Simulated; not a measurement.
# CuB2O4: results and run times by method

CuB2O4 has 7 atoms, and is taken here as neutral and with spin multiplicity 2. A run at the PBE0-D4/def2-SVPD level (166 basis functions) took 26 s, on 4 threads of an Intel Xeon Platinum 8259CL (Cascade Lake). Every run below took under five minutes.

Neighbour distances: Cu–O 1.76 Å, B–O 1.22 to 1.30 Å. Single points, run with an electronic-structure code. Settings: unrestricted. Hardware for each run: 4 threads of an Intel Xeon Platinum 8259CL (Cascade Lake).

| Method | Basis | Energy (hartree) | Wall time | Notes |
| --- | --- | --- | --- | --- |
| LDA | def2-TZVPPD | −1986.06146 | 29 s |  |
| PBE-D4 | def2-TZVPPD | −1990.86137 | 42 s |  |
| r²SCAN-D4 | def2-TZVPPD | −1991.29389 | 2.0 min |  |
| B3LYP-D4 | def2-TZVPPD | −1991.53425 | 1.9 min |  |
| PBE0-D4 | def2-SVPD (166 functions) | −1990.20858 | 26 s |  |
| ωB97M-V | def2-TZVPPD | −1991.28531 | 2.7 min |  |
| B2PLYP | def2-TZVPPD | −1990.95094 | 64 s | 15 frozen orbitals |

No ratio to PBE-D4/def2-TZVPPD is drawn for the higher levels, because of different settings or searches for a lower state.

The PBE0-D4/def2-SVPD run was launched with `dft run input.yaml --threads 4 --pin off --max-ram 10240MiB --backend cpu --events-out ev --progress --plain --runs-dir out`.

Times are wall-clock times, each measured once on a host shared with other jobs, which makes it rough. The program was a development build of December 2026, and later builds may differ in speed. Unless noted, its times include a search for a lower state from other starts. The results hold for the settings shown, and need not be converged.
